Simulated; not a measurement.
# GaSiN2H5ClF at 8 levels of theory: results, times and hardware

GaSiN2H5ClF has 11 atoms, and is taken here with a charge of +1 and with spin multiplicity 2. A run at the CCSD(T)/def2-TZVPP level (295 basis functions) took 40 s, on one NVIDIA H100 GPU and 2 threads of an AMD EPYC 7R13 (Zen 3). Every run below took under a minute.

Neighbour distances include: Ga–Cl 2.16 Å, Ga–Si 2.42 Å, Ga–F 1.76 Å, Si–N 1.70 to 1.71 Å. Single points, computed with an electronic-structure code. Settings: unrestricted. Hardware for each run: one NVIDIA H100 GPU and 2 threads of an AMD EPYC 7R13 (Zen 3).

| Method | Basis | Energy (hartree) | Correlation energy (hartree) | Wall time | Notes |
| --- | --- | --- | --- | --- | --- |
| PBE-D4 | def2-TZVPP (295 functions) | −2886.03217 | – | 9.0 s |  |
| r²SCAN-D4 | def2-TZVPP (295 functions) | −2886.71134 | – | 13 s |  |
| B3LYP-D4 | def2-TZVPP (295 functions) | −2886.97078 | – | 9.5 s |  |
| PBE0-D4 | def2-TZVPP (295 functions) | −2886.12585 | – | 9.0 s |  |
| ωB97M-V | def2-TZVPP (295 functions) | −2886.64443 | – | 15 s |  |
| B2PLYP | def2-TZVPP (295 functions) | −2886.11067 | – | 16 s | 22 frozen orbitals |
| MP2 | def2-QZVPP (550 functions) | −2884.47068 | −1.48341 | 18 s | 22 frozen orbitals |
| CCSD(T) | def2-TZVPP (295 functions) | −2884.17320 | −1.25806 | 40 s | 22 frozen orbitals |

No ratio to PBE-D4/def2-TZVPP is drawn for the higher levels, because of different settings or searches for a lower state. The T1 diagnostic reaches 0.048, so coupled cluster is less dependable here than usual.

The CCSD(T)/def2-TZVPP run was launched with `dft run in.yaml --threads 2 --pin off --events-out ev --progress --plain --max-ram 32768MiB --backend cuda --devices 0, --max-vram 18GiB`.

Times are wall-clock times, each measured once on a host shared with other jobs, which makes it rough. Other jobs may have used the GPU too. The times of the program are those of a development build of December 2026. Unless noted, its times include a search for a lower state from other starts. The results hold for the settings shown, and need not be converged.
